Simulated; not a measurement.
How long does CCSD(T) take for CH5ClGe?

CH5ClGe (SMILES Cl[CH2][GeH3]) has 8 atoms, and is taken here as neutral and with spin multiplicity 1. A run at the CCSD(T)/def2-TZVPP level (191 basis functions) needed 72 s, on 2 threads of an Arm Neoverse V1. Every run below took under five minutes.

Neighbour distances: Ge–C 1.97 Å, C–Cl 1.78 Å, Ge–H 1.53 to 1.54 Å, C–H 1.09 Å. Single points, computed with an electronic-structure code. Each one ran with 2 threads of an Arm Neoverse V1.

Method     Basis                       Energy (hartree)  Correlation energy (hartree)  HOMO–LUMO gap (eV)  Dipole (D)  Wall time  Notes
LDA        def2-TZVPP (191 functions)  −2573.28027       –                             5.90                –           1.4 s
revPBE-D4  def2-TZVPP (191 functions)  −2578.09175       –                             6.01                –           2.2 s
B97M-V     def2-TZVPP (191 functions)  −2577.82831       –                             6.60                –           11 s
r²SCAN-D4  def2-TZVPP (191 functions)  −2578.26762       –                             6.57                1.67        5.5 s      also forces
BHLYP-D4   def2-TZVPP (191 functions)  −2578.29149       –                             10.30               –           3.5 s
HSE06-D4   def2-TZVPP (191 functions)  −2577.86197       –                             7.47                –           3.7 s
PBE0-D4    def2-TZVPP (191 functions)  −2577.87248       –                             8.25                –           3.2 s
B2PLYP     def2-TZVPP (191 functions)  −2577.79194       –                             –                   –           6.0 s      15 frozen orbitals
MP2        def2-TZVP (146 functions)   −2576.27336       −0.61375                      –                   –           4.3 s      15 frozen orbitals; no search from other starts; also forces
RPA@PBE    def2-TZVPP (191 functions)  −2576.66340       −1.05290                      –                   –           4.6 s      15 frozen orbitals
CCSD(T)    def2-TZVPP (191 functions)  −2576.35876       −0.69779                      –                   –           72 s       15 frozen orbitals

On like hardware and at like settings, B2PLYP/def2-TZVPP took about 4.5 times as long as LDA/def2-TZVPP, RPA@PBE/def2-TZVPP about 3.4 times and CCSD(T)/def2-TZVPP about 53 times. No ratio to LDA/def2-TZVPP is drawn for r²SCAN-D4/def2-TZVPP or MP2/def2-TZVP, since the runs differ in settings.

The CCSD(T)/def2-TZVPP run was launched with:
    dft run in.yaml --threads 2 --pin off --events-out ev --progress --plain --max-ram 4352MiB

Each time is the wall time of a single run on a shared host, where other jobs can slow it. The program was a development build of December 2026, and later builds may differ in speed. Unless noted, its times include a search for a lower state from other starts. The results hold for the settings shown, and need not be converged.
